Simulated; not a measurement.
# The cost of calculations on C3H5GeNO

C3H5GeNO (SMILES C=C(C#N)[O][GeH3]) has 11 atoms, and is taken here as neutral and with spin multiplicity 1. A run at the CCSD(T)/def2-SVP level (127 basis functions) needed 33 s, on 2 threads of an Arm Neoverse V1. Every run below took under a minute.

Neighbour distances include: Ge–O 1.82 Å, C–O 1.35 Å, C–N 1.17 Å, C–C 1.35 to 1.44 Å. Single points, computed with an electronic-structure code. Each run used 2 threads of an Arm Neoverse V1.
- MP2 (def2-TZVPP, 273 functions; 14 frozen orbitals): 12 s; energy −2322.40947 hartree, correlation energy −1.14931 hartree
- CCSD(T) (def2-SVP, 127 functions; 14 frozen orbitals): 33 s; energy −2321.73079 hartree, correlation energy −1.02403 hartree

No ratio is drawn from the two times, since the runs differ in settings.

Another geometry was used too. Neighbour distances include: Ge–O 1.78 Å, C–O 1.36 Å, C–N 1.15 Å, C–C 1.33 to 1.42 Å. Single point, run with an electronic-structure code. Settings: def2-SVP (127 functions); no search from other starts. r²SCAN-D4 took 2.8 s on 2 threads of an Arm Neoverse V1. Result: energy −2323.67001 hartree.

The CCSD(T)/def2-SVP run was launched with `dft run input.yaml --threads 2 --pin off --max-ram 4350MiB --events-out events.jsonl --progress --plain --runs-dir runs`.

Each time is the wall time of a single run on a shared host, where other jobs can slow it. The program was a development build of December 2026, and later builds may differ in speed. Unless noted, its times include a search for a lower state from other starts. The results hold for the settings shown, and need not be converged.
